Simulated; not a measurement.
# GaO: results and run times by method

GaO has 2 atoms, and is taken here with a charge of −1 and with spin multiplicity 1. A run at the CCSDTQ/aug-cc-pVDZ level (59 basis functions) finished in 22 s, on one NVIDIA H100 GPU and 2 threads of an AMD EPYC 7R13 (Zen 3).

Neighbour distances: Ga–O 1.71 Å. Single points, computed with an electronic-structure code.

| Method | Basis | Energy (hartree) | Correlation energy (hartree) | HOMO–LUMO gap (eV) | Wall time | Hardware | Notes |
| --- | --- | --- | --- | --- | --- | --- | --- |
| PBE | aug-cc-pVDZ (59 functions) | −1999.73882 | – | 2.46 | 0.63 s | 1 thread, AMD EPYC 7R13 (Zen 3) |  |
| revPBE | aug-cc-pVDZ (59 functions) | −1999.94254 | – | – | 0.69 s | 1 thread, AMD EPYC 7R13 (Zen 3) |  |
| r²SCAN | aug-cc-pVDZ (59 functions) | −2000.04928 | – | – | 1.3 s | 1 thread, AMD EPYC 7R13 (Zen 3) |  |
| HF | aug-cc-pVDZ (59 functions) | −1998.09216 | – | – | 2.3 s | 1 thread, AMD EPYC 7R13 (Zen 3) | unrestricted |
| B3LYP | aug-cc-pVDZ (59 functions) | −2000.15360 | – | – | 1.1 s | 1 thread, AMD EPYC 7R13 (Zen 3) |  |
| PBE0 | aug-cc-pVDZ (59 functions) | −1999.76155 | – | 3.76 | 1.0 s | 1 thread, AMD EPYC 7R13 (Zen 3) |  |
| ωB97M-V | aug-cc-pVDZ (59 functions) | −1999.97883 | – | 6.15 | 3.2 s | 1 thread, AMD EPYC 7R13 (Zen 3) |  |
| B2PLYP | aug-cc-pVDZ (59 functions) | −1999.63524 | – | – | 1.4 s | 1 thread, AMD EPYC 7R13 (Zen 3) | 15 frozen orbitals |
| RPA@PBE | aug-cc-pVDZ (59 functions) | −1998.48914 | −0.43355 | – | 1.3 s | 1 thread, AMD EPYC 7R13 (Zen 3) | 15 frozen orbitals |
| CCSD(T) | aug-cc-pVDZ (59 functions) | −1998.39593 | −0.30378 | – | 1.4 s | 1 thread, AMD EPYC 7R13 (Zen 3) | 15 frozen orbitals |
| CCSD(T) | aug-cc-pVTZ (105 functions) | −1998.53543 | −0.35581 | – | 14 s | 1 thread, AMD EPYC 7R13 (Zen 3) | 15 frozen orbitals; also forces |
| BCCD(T) | aug-cc-pVDZ (59 functions) | −1998.39648 | −0.30432 | – | 1.6 s | 1 thread, AMD EPYC 7R13 (Zen 3) | 15 frozen orbitals |
| CCSDT(Q) | aug-cc-pVDZ (59 functions) | −1998.39863 | −0.30646 | – | 11 s | 1 thread, AMD EPYC 7R13 (Zen 3) | 15 frozen orbitals |
| CCSDTQ | aug-cc-pVDZ (59 functions) | −1998.39814 | −0.30598 | – | 22 s | 1 × NVIDIA H100 + 2 threads, AMD EPYC 7R13 (Zen 3) | 15 frozen orbitals |

On like hardware and at like settings, RPA@PBE/aug-cc-pVDZ took about as long as r²SCAN/aug-cc-pVDZ, CCSD(T)/aug-cc-pVDZ about 1.1 times as long and CCSDT(Q)/aug-cc-pVDZ about 8.7 times as long. No ratio to r²SCAN/aug-cc-pVDZ is drawn for CCSD(T)/aug-cc-pVTZ or CCSDTQ/aug-cc-pVDZ, since the runs differ in hardware or settings. The highest filled level lies above zero in at least one run, where the extra charge is then held only by the finite basis. CCSDTQ/aug-cc-pVDZ lies 2.21 millihartree below CCSD(T)/aug-cc-pVDZ.

Neighbour distances at the start: Ga–O 1.71 Å. Geometry optimisations, computed with an electronic-structure code.

| Method | Basis | Energy (hartree) | Correlation energy (hartree) | Wall time | Hardware | Notes |
| --- | --- | --- | --- | --- | --- | --- |
| PBE-D4 | def2-TZVPPD (94 functions) | −1999.79500 | – | 6.9 s | 2 threads, Intel Xeon at 2.5 GHz (Skylake/Cascade Lake) |  |
| r²SCAN-D4 | def2-TZVPPD (94 functions) | −2000.10572 | – | 10 s | 2 threads, Intel Xeon at 2.5 GHz (Skylake/Cascade Lake) |  |
| B3LYP-D4 | def2-TZVPPD (94 functions) | −2000.20997 | – | 11 s | 2 threads, Intel Xeon at 2.5 GHz (Skylake/Cascade Lake) |  |
| B2PLYP | def2-TZVPPD (94 functions) | −1999.75195 | – | 32 s | 2 threads, Intel Xeon at 2.5 GHz (Skylake/Cascade Lake) | 10 frozen orbitals |
| MP2 | def2-TZVPPD (94 functions) | −1998.63357 | −0.48987 | 34 s | 1 thread, Intel Xeon at 2.5 GHz (Skylake/Cascade Lake) | 10 frozen orbitals |
| CCSD(T) | aug-cc-pV(T+d)Z | −1998.62057 | −0.44138 | 45 s | 4 threads, Intel Xeon Platinum 8375C (Ice Lake) | 10 frozen orbitals |

No ratio to PBE-D4/def2-TZVPPD is drawn for the higher levels, because of different hardware or settings or possibly different numbers of steps.

The CCSDTQ/aug-cc-pVDZ run was launched with `dft run in.yaml --threads 2 --pin off --events-out ev --progress --plain --max-ram 24576MiB --backend cuda --devices 0, --max-vram 18GiB`.

Each time is the wall time of a single run on a host shared with other jobs, which makes it rough. Other jobs may have used the GPU too. The program was a development build of December 2026, and later builds may differ in speed. Unless noted, its times include a search for a lower state from other starts. The results hold for the settings shown, and need not be converged.
